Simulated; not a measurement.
# The cost of calculations on C6H6O2

C6H6O2 (SMILES C=C1C=C(O)CC1=O) has 14 atoms, and is taken here as neutral and with spin multiplicity 1. A run at the CCSD(T)/def2-SVP level (142 basis functions) finished in 85 s, on 2 threads of an Intel Xeon at 2.5 GHz (Skylake/Cascade Lake). Every run below took under five minutes.

Neighbour distances: C–O 1.21 to 1.35 Å, C–C 1.35 to 1.54 Å, O–H 0.97 Å, C–H 1.09 to 1.10 Å. Single points, run with an electronic-structure code. Each one ran with 2 threads of an Intel Xeon at 2.5 GHz (Skylake/Cascade Lake).
- MP2 (def2-TZVPP, 332 functions; 8 frozen orbitals): 41 s; energy −381.94617 hartree, correlation energy −1.40643 hartree
- CCSD(T) (def2-SVP, 142 functions; 8 frozen orbitals): 85 s; energy −381.33460 hartree, correlation energy −1.23379 hartree

No ratio is drawn from the two times, since the runs differ in settings.

Another geometry was used too. Neighbour distances: C–O 1.20 to 1.35 Å, C–C 1.34 to 1.53 Å, O–H 0.96 Å, C–H 1.07 to 1.09 Å. Single point, computed with an electronic-structure code. Settings: def2-SVP (142 functions); no search from other starts. r²SCAN-D4 took 5.7 s on 2 threads of an Intel Xeon at 2.5 GHz (Skylake/Cascade Lake). Result: energy −382.16859 hartree, HOMO–LUMO gap 3.11 eV.

The CCSD(T)/def2-SVP run was launched with `dft run input.yaml --threads 2 --pin off --max-ram 5220MiB --events-out events.jsonl --progress --plain --runs-dir runs`.

Each time is the wall time of a single run on a shared host, where other jobs can slow it. The times of the program are those of a development build of December 2026. Unless noted, its times include a search for a lower state from other starts. The results hold for the settings shown, and need not be converged.
